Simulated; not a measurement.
# CH3BClLiSi: results and run times by method

CH3BClLiSi has 8 atoms, and is taken here as neutral and with spin multiplicity 1. A run at the r²SCAN-D4/def2-SVP level (88 basis functions) finished in 6.9 s, on 1 thread of an AMD EPYC (Zen 3).

Neighbour distances include: Si–Cl 2.55 Å, Li–Cl 2.16 Å, B–Si 1.93 Å, Li–Si 2.49 Å. Single points, run with an electronic-structure code. Each run used 1 thread of an AMD EPYC (Zen 3).

| Method | Basis | Energy (hartree) | Wall time | Notes |
| --- | --- | --- | --- | --- |
| r²SCAN-D4 | def2-SVP (88 functions) | −821.56871 | 6.9 s | no search from other starts |
| HF | STO-3G (36 functions) | −811.01120 | 1.2 s |  |

No cost ratio is given, since the runs differ in settings.

The r²SCAN-D4/def2-SVP run was launched with `dft run input.yaml --threads 1 --pin off --max-ram 2610MiB --events-out events.jsonl --progress --plain --runs-dir runs`.

Times are wall-clock times, each measured once on a host shared with other jobs, which makes it rough. The program was a development build of December 2026, and later builds may differ in speed. Unless noted, its times include a search for a lower state from other starts. The results hold for the settings shown, and need not be converged.
